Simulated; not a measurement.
# C5H15GeN3 at 3 levels of theory: results, times and hardware

C5H15GeN3 has 24 atoms, and is taken here with a charge of +1 and with spin multiplicity 2. A run at the PBE0-D4/def2-TZVP level (386 basis functions) took 55 s, on 4 threads of an Arm Neoverse V2. Every run below took under five minutes.

Neighbour distances include: Ge–N 1.83 to 1.84 Å, Ge–C 1.94 Å, C–N 1.45 Å, C–C 1.34 Å. Single points, run with an electronic-structure code. Settings: def2-TZVP (386 functions); unrestricted; no search from other starts. Each one ran with 4 threads of an Arm Neoverse V2.
- PBE-D4 (started from an earlier run): 13 s; energy −2439.91113 hartree
- BHLYP-D4 (started from an earlier run): 2.3 min; energy −2440.43638 hartree
- PBE0-D4: 55 s; energy −2439.98729 hartree

No ratio to PBE-D4 is drawn for BHLYP-D4 or PBE0-D4, because of different settings or a start from an earlier run.

The PBE0-D4 run was launched with `dft run in.yaml --threads 4 --pin off --events-out ev --progress --plain --max-ram 6963MiB`.

Times are wall-clock times, each measured once on a host shared with other jobs, which makes it rough. The program was a development build of December 2026, and later builds may differ in speed. Results belong to these settings; their convergence is not shown here.
